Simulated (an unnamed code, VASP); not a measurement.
# What r²SCAN cost for Sc2C

The system is a crystal of composition Sc2C. A relaxation of cell and atoms at the r²SCAN level (3 atoms, 6×6×6 k mesh) finished in 12 s in the unnamed code, on 1 thread of a virtual AMD Turin (Zen 5).

Starting cell: 3 atoms, space group R-3m, edges of 5.312 Å, angles of 34.9°, 14.57 Å³ per atom. Relaxation of cell and atoms, computed with the unnamed code. Settings: plane waves to 500 eV with PAW; a 6×6×6 k mesh; no spin polarisation. r²SCAN took 12 s on 1 thread of a virtual AMD Turin (Zen 5). Result: relaxed volume 17.70 Å³/atom, no gap.

Starting cell: 3 atoms, space group R-3m, edges of 5.505 Å, angles of 35.5°, 16.79 Å³ per atom. Relaxation of cell and atoms, run with VASP 6.6.1. Settings: plane waves to 600 eV with PAW (C, Sc_sv); a 13×13×13 k mesh; no spin polarisation. PBE result: relaxed volume 17.81 Å³/atom, no gap.

The r²SCAN run was launched with `dft run input.yaml --threads 1 --pin off --max-ram 2560MiB --backend cpu --events-out ev --progress --plain --runs-dir out`.

Times are wall-clock times, each measured once on a host shared with other jobs, which makes it rough. The times of the unnamed code are those of a development build of December 2026. Results belong to these settings; their convergence is not shown here.
